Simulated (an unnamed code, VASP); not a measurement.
# TaRhSi: results and run times by method

The system is a crystal of composition TaRhSi. A run at the r²SCAN+U level (12 atoms, 5×9×5 k mesh) took 10 min in VASP, with 4 MPI ranks on an AMD EPYC 7R43 (Zen 3).

Starting cell: 12 atoms, space group Pnma, edges of 6.384, 3.742 and 7.294 Å, angles of 90°, 14.52 Å³ per atom. Relaxation of cell and atoms, computed with the unnamed code. Settings: plane waves to 420 eV with PAW; a 4×4×4 k mesh; no spin polarisation; PBE. Result: relaxed volume 14.75 Å³/atom, no gap.

Another cell: 12 atoms, space group Pnma, edges of 6.420, 3.810 and 7.312 Å, angles of 90°, 14.91 Å³ per atom. Single point with forces, stress and fields on a grid, run with VASP 6.6.1. Settings: plane waves to 550 eV with PAW (Rh_pv, Si, Ta_pv); a 5×9×5 k mesh; no spin polarisation. r²SCAN+U (U = 2.98 eV on Rh) took 10 min with 4 MPI ranks on an AMD EPYC 7R43 (Zen 3). Result: no gap, pressure −8.3 GPa, largest force 0.294 eV/Å.

The time of r²SCAN+U includes a first step with PBE, which took 3.5 min.

Each step of the r²SCAN+U run was launched with `mpirun -np 4 vasp_std > vasp.out`.

Times are wall-clock times, each measured once on a shared host, where other jobs can slow it. The unnamed code was a development build of December 2026. Results belong to these settings; their convergence is not shown here.
